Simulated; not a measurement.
What HF and r²SCAN cost for GeSi2H3F

GeSi2H3F (SMILES F[SiH]=[Ge]=[SiH2]) has 7 atoms, and is taken here as neutral and with spin multiplicity 1. A run at the r²SCAN-D4/def2-SVP level (97 basis functions) needed 2.0 s, on 1 thread of an Intel Xeon Platinum 8488C (Sapphire Rapids). Every run below took under ten seconds.

Neighbour distances: Ge–Si 2.26 Å, Si–F 1.63 Å, Si–H 1.47 to 1.48 Å. Single points, run with an electronic-structure code. Hardware for each run: 1 thread of an Intel Xeon Platinum 8488C (Sapphire Rapids).

Method     Basis                    Energy (hartree)  HOMO–LUMO gap (eV)  Wall time  Notes
r²SCAN-D4  def2-SVP (97 functions)  −2757.00014       2.20                2.0 s      no search from other starts
HF         STO-3G (44 functions)    −2722.60494       –                   0.34 s

No cost ratio is given, since the runs differ in settings.

The r²SCAN-D4/def2-SVP run was launched with:
    dft run input.yaml --threads 1 --pin off --max-ram 2610MiB --events-out events.jsonl --progress --plain --runs-dir runs

Times are wall-clock times, each measured once on a shared host, where other jobs can slow it. The times of the program are those of a development build of December 2026. Unless noted, its times include a search for a lower state from other starts. The results hold for the settings shown, and need not be converged.
